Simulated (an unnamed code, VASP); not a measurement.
# H2SeO3 at 2 levels of theory: results, times and hardware

The system is a crystal of composition H2SeO3. A relaxation of cell and atoms at the r²SCAN+rVV10 level (6 atoms, 6×6×6 k mesh) needed 18 min in VASP, with 1 MPI rank on an AMD EPYC (Zen 5).

Starting cell: 6 atoms, space group P-6m2, edges of 4.335, 4.335 and 3.616 Å, angles of 90°, 90° and 120°, 9.81 Å³ per atom. Relaxation of cell and atoms, run with VASP 6.6.1. Settings: plane waves to 660 eV with PAW (H, O, Se); a 6×6×6 k mesh; no spin polarisation. r²SCAN+rVV10 took 18 min with 1 MPI rank on an AMD EPYC (Zen 5). Result: relaxed volume 9.83 Å³/atom, no gap.

The time of r²SCAN+rVV10 includes a first relaxation with PBE, which took 4.3 min.

Starting cell: 6 atoms, space group P-6m2, edges of 3.451, 3.451 and 6.450 Å, angles of 90°, 90° and 120°, 11.09 Å³ per atom. Relaxation of cell and atoms, computed with the unnamed code. Further output: fields on a grid. Settings: plane waves to 420 eV with PAW; a 9×9×4 k mesh; no spin polarisation; PBEsol. Result: relaxed volume 9.81 Å³/atom, no gap.

Each step of the r²SCAN+rVV10 run was launched with `mpirun -np 1 vasp_std > vasp.out`.

Each time is the wall time of a single run on a host shared with other jobs, which makes it rough. The unnamed code was a development build of December 2026. Results belong to these settings; their convergence is not shown here.
